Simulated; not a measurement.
# What PBEsol and HSE06 cost for In47P48

The system is a supercell of composition In47P48 with a charge of −2 per cell. A run at the HSE06 level (95 atoms, 1×1×1 shifted k mesh) took 4.0 min, on one NVIDIA H100 GPU and 11 threads of an AMD EPYC 7R13 (Zen 3).

Cell: 95 atoms, edges of 12.447, 14.373 and 13.616 Å, angles of 90°, 25.64 Å³ per atom. Single point with forces, populations and analysis of states, run with an electronic-structure code. Settings: plane waves to 420 eV with PAW; a 1×1×1 shifted k mesh; spin-polarised; symmetry off. HSE06 took 4.0 min on one NVIDIA H100 GPU and 11 threads of an AMD EPYC 7R13 (Zen 3). Result: largest force 0.238 eV/Å.

At one k point in this cell, the results of HSE06 may be off.

Starting cell: 95 atoms, edges of 12.447, 14.373 and 13.616 Å, angles of 90°, 25.64 Å³ per atom. Its atoms' positions may differ from those above. Relaxation of the atoms, run with an electronic-structure code. Further output: populations and fields on a grid. Settings: plane waves to 420 eV with PAW; a 1×1×1 shifted k mesh; spin-polarised; symmetry off. PBEsol took 46 s on one NVIDIA H100 GPU and 11 threads of an AMD EPYC 7R13 (Zen 3). Result: gap 0.13 eV, net moment 1.00 μB.

The HSE06 run was launched with `dft run in.yaml --threads 11 --pin off --max-ram 161500MiB --runs-dir r --events-out ev --progress --plain --backend cuda --devices 0, --max-vram 75GiB`.

Times are wall-clock times, each measured once on a shared host, where other jobs can slow it. Other jobs may have used the GPU too. The program was a development build of December 2026, and later builds may differ in speed. With spin, its times can include a search for a lower state. Gaps lie between the cell's highest filled and lowest empty level on the k mesh. Results belong to these settings; their convergence is not shown here.
